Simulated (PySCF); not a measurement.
# How long does PBE0 take for C7H10S?

C7H10S (SMILES C=CC=C(C)C(C)=S) has 18 atoms, and is taken here as neutral and with spin multiplicity 1. An NMR calculation at the PBE0/pcSseg-1 level (193 basis functions) needed 25 s in PySCF, on 1 thread of an Arm Neoverse V2. Every run below took under a minute.

Neighbour distances: C–S 1.65 Å, C–C 1.34 to 1.51 Å, C–H 1.08 to 1.09 Å. NMR calculations with field gradients and a triplet excitation, computed with PySCF 2.14.0 (with in-house routines). Settings: density fitting. Each one ran with 1 thread of an Arm Neoverse V2.

| Method | Basis | Mean C shielding (ppm) | Mean H shielding (ppm) | HOMO–LUMO gap (eV) | Wall time |
| --- | --- | --- | --- | --- | --- |
| HCTH407 | pcseg-1 (166 functions) | 65.9 | 27.34 | 1.37 | 29 s |
| PBE0 | pcSseg-1 (193 functions) | 55.5 | 27.19 | 3.30 | 25 s |

No cost ratio is given, since the runs differ in settings.

Times are wall-clock times, each measured once on a shared host, where other jobs can slow it. Results belong to these settings; their convergence is not shown here.
